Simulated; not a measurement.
# CH6BCl2N: results and run times by method

CH6BCl2N has 11 atoms, and is taken here as neutral and with spin multiplicity 1. A geometry optimisation at the PBE0-D4/def2-SVP level (108 basis functions) finished in 28 s, on 4 threads of an Arm Neoverse V1.

Neighbour distances at the start: B–Cl 1.76 Å, B–C 1.58 Å, N–H 1.02 to 1.04 Å, C–H 1.10 to 1.11 Å. No bond of normal length joins CH3BCl2 and NH3, which come within 2.13 Å. Geometry optimisation, computed with an electronic-structure code. Settings: def2-SVP (108 functions). PBE0-D4 took 28 s on 4 threads of an Arm Neoverse V1. Result: energy −1041.03251 hartree, dipole 6.20 D.

Neighbour distances at the start: B–Cl 1.77 Å, B–C 1.59 Å, N–H 1.03 to 1.04 Å, C–H 1.11 Å. No bond of normal length joins CH3BCl2 and NH3, which come within 2.10 Å. Geometry optimisation, computed with an electronic-structure code. Settings: def2-SVP (108 functions). PBE took 39 s on 2 threads of an Arm Neoverse V1. Result: energy −1040.91950 hartree, dipole 6.01 D.

The PBE0-D4 run was launched with `dft run input.yaml --threads 4 --pin off --max-ram 5120MiB --backend cpu --events-out ev --progress --plain --runs-dir out`.

Times are wall-clock times, each measured once on a host shared with other jobs, which makes it rough. The program was a development build of December 2026, and later builds may differ in speed. Unless noted, its times include a search for a lower state from other starts. Results belong to these settings; their convergence is not shown here.
